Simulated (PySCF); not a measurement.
# The cost of calculations on C6H8O2S

C6H8O2S (SMILES C=CC1=CS(=O)(=O)CC1) has 17 atoms, and is taken here as neutral and with spin multiplicity 1. An NMR calculation at the PBE0/pcSseg-1 level (200 basis functions) needed 35 s in PySCF, on 1 thread of an Arm Neoverse V2.

Neighbour distances: S–O 1.44 Å, C–S 1.78 to 1.83 Å, C–C 1.33 to 1.52 Å, C–H 1.07 to 1.09 Å. NMR calculations, computed with PySCF 2.14.0 (with in-house routines). Settings: density fitting. Each run used 1 thread of an Arm Neoverse V2.
- LDA (def2-SVP, 170 functions): 25 s; mean C shielding 90.1 ppm, mean H shielding 26.84 ppm, HOMO–LUMO gap 3.61 eV
- BP86 (cc-pVDZ, 170 functions; also field gradients and a triplet excitation): 41 s; mean C shielding 94.7 ppm, mean H shielding 27.32 ppm, HOMO–LUMO gap 3.65 eV
- PBE0 (pcSseg-1, 200 functions; also field gradients): 35 s; mean C shielding 79.7 ppm, mean H shielding 27.12 ppm, HOMO–LUMO gap 5.72 eV

No ratio to LDA/def2-SVP is drawn for PBE0/pcSseg-1, since the runs differ in settings.

Times are wall-clock times, each measured once on a shared host, where other jobs can slow it. The results hold for the settings shown, and need not be converged.
